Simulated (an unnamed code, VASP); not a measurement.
# What PBEsol cost for Zr2Si22O48

The system is a supercell of composition Zr2Si22O48.

Cell: 72 atoms, edges of 8.389, 8.389 and 8.036 Å, angles of 90°, 7.85 Å³ per atom. Single points with forces and stress, computed with VASP 6.6.1. Settings: plane waves to 520 eV with PAW (O, Si, Zr_sv); a 1×1×1 shifted k mesh; no spin polarisation; symmetry off.

| Method | Gap (eV) | Pressure (GPa) | Largest force (eV/Å) | Wall time | Hardware |
| --- | --- | --- | --- | --- | --- |
| PBEsol | 4.63 | 16.1 | 0.075 | 3.5 min | 1 MPI rank, Intel Xeon Platinum 8488C (Sapphire Rapids) |
| r²SCAN | 5.31 | 14.2 | 0.271 | 47 min | 1 MPI rank, Intel Xeon Platinum 8259CL (Cascade Lake) |

No cost ratio is given, since the runs differ in hardware and settings. The gap is 0.68 eV wider with r²SCAN than with PBEsol. The time of r²SCAN includes a first step with PBE, which took 13 min.

Another structure of this composition: 72 atoms, edges of 9.902, 9.902 and 10.886 Å, angles of 90°, 90° and 120°, 12.84 Å³ per atom. Single point with forces, populations, fields on a grid and analysis of states, run with the unnamed code. Settings: plane waves to 420 eV with PAW; a 1×1×1 shifted k mesh; no spin polarisation; symmetry off; HSE06 on one NVIDIA H100 GPU and 4 threads of an AMD EPYC 7R13 (Zen 3). Result: gap 7.76 eV, largest force 0.390 eV/Å.

The HSE06 run was launched with `dft run in.yaml --threads 4 --pin off --max-ram 42750MiB --runs-dir r --events-out ev --progress --plain --backend cuda --devices 0, --max-vram 37GiB`.

Times are wall-clock times, each measured once on a host shared with other jobs, which makes it rough. Gaps lie between the cell's highest filled and lowest empty level on the k mesh. The 1×1×1 mesh is coarse, and a denser one would cost more. The results hold for the settings shown, and need not be converged.
